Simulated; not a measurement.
# How long does CCSD(T) take for C6H20Al2N2?

C6H20Al2N2 has 30 atoms, and is taken here as neutral and with spin multiplicity 1. A run at the CCSD(T)/def2-TZVPP level (612 basis functions) took 5.9 min, on one NVIDIA H100 GPU and 4 threads of an AMD EPYC 7R13 (Zen 3). Every run below took under ten minutes.

Neighbour distances include: Al–Al 2.78 Å, Al–N 1.97 Å, Al–C 1.96 Å, C–N 1.47 Å. Single points, run with an electronic-structure code. Each one ran with one NVIDIA H100 GPU and 4 threads of an AMD EPYC 7R13 (Zen 3).

| Method | Basis | Energy (hartree) | Correlation energy (hartree) | HOMO–LUMO gap (eV) | Dipole (D) | Wall time | Notes |
| --- | --- | --- | --- | --- | --- | --- | --- |
| LDA | def2-TZVPP (612 functions) | −830.00196 | – | 5.39 | – | 9.5 s |  |
| BLYP-D4 | def2-TZVPP (612 functions) | −835.17103 | – | 5.58 | – | 6.5 s |  |
| B97M-V | def2-TZVPP (612 functions) | −835.19408 | – | 6.09 | – | 8.0 s |  |
| r²SCAN-D4 | def2-TZVPP (612 functions) | −835.05194 | – | 6.26 | 1.56 | 7.5 s | also forces |
| HSE06-D4 | def2-TZVPP (612 functions) | −834.63864 | – | 6.91 | – | 5.5 s |  |
| PBE0-D4 | def2-TZVPP (612 functions) | −834.67443 | – | 7.67 | – | 7.0 s |  |
| r²SCANh-D4 | def2-TZVPP (612 functions) | −835.03635 | – | 6.99 | – | 5.0 s |  |
| B2PLYP | def2-TZVPP (612 functions) | −834.74857 | – | – | – | 6.5 s | 18 frozen orbitals |
| MP2 | def2-QZVPP (1196 functions) | −833.66541 | −1.78926 | – | – | 31 s | 18 frozen orbitals |
| RPA@PBE | def2-TZVPP (612 functions) | −834.58976 | −2.85318 | – | – | 14 s | 18 frozen orbitals |
| CCSD(T) | def2-TZVPP (612 functions) | −833.70211 | −1.85719 | – | – | 5.9 min | 18 frozen orbitals |

No ratio to LDA/def2-TZVPP is drawn for the higher levels, because of different settings or a GPU on a shared host.

The CCSD(T)/def2-TZVPP run was launched with `dft run in.yaml --threads 4 --pin off --events-out ev --progress --plain --max-ram 66560MiB --backend cuda --devices 0, --max-vram 37GiB`.

Each time is the wall time of a single run on a host shared with other jobs, which makes it rough. Other jobs may have used the GPU too. The times of the program are those of a development build of December 2026. Unless noted, its times include a search for a lower state from other starts. Results belong to these settings; their convergence is not shown here.
